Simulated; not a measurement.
The cost of calculations on Hf2H2O5

Hf2H2O5 has 9 atoms, and is taken here as neutral and with spin multiplicity 1. A run at the CCSD(T)/def2-SVP level (144 basis functions) needed 61 s, on 4 threads of an Arm Neoverse V2, building on an earlier run.

Neighbour distances include: Hf–Hf 2.99 Å, Hf–O 1.93 to 2.01 Å, O–O 1.51 Å, Hf–H 1.88 Å. Single points, run with an electronic-structure code. Settings: no search from other starts; core potential; started from an earlier run. Hardware for each run: 4 threads of an Arm Neoverse V2.

Method      Basis                      Energy (hartree)  Correlation energy (hartree)  HOMO–LUMO gap (eV)  Dipole (D)  Wall time  Notes
PBE-D4      def2-TZVP (247 functions)  −473.46595        –                             2.29                2.47        3.3 s      also forces
B97M-V      def2-TZVP (247 functions)  −473.69338        –                             2.71                –           13 s
r²SCAN-D4   def2-TZVP (247 functions)  −473.66638        –                             2.89                –           5.5 s
LC-ωPBE     def2-TZVP (247 functions)  −473.58715        –                             9.33                –           4.0 s
PBE0-D4     def2-TZVP (247 functions)  −473.36213        –                             4.53                –           5.5 s
r²SCANh-D4  def2-TZVP (247 functions)  −473.59683        –                             3.71                –           7.0 s
MP2         def2-TZVP (247 functions)  −472.60549        −1.77271                      –                   –           4.0 s      5 frozen orbitals
RPA@PBE     def2-TZVP (247 functions)  −473.29963        −2.60452                      –                   –           8.0 s      5 frozen orbitals
CCSD(T)     def2-SVP (144 functions)   −471.76489        −1.44195                      –                   –           61 s       5 frozen orbitals

No ratio to PBE-D4/def2-TZVP is drawn for the higher levels, since the runs differ in settings.

The CCSD(T)/def2-SVP run was launched with:
    dft run in.yaml --threads 4 --pin off --events-out ev --progress --plain --max-ram 4787MiB

Each time is the wall time of a single run on a host shared with other jobs, which makes it rough. The times of the program are those of a development build of December 2026. The results hold for the settings shown, and need not be converged.
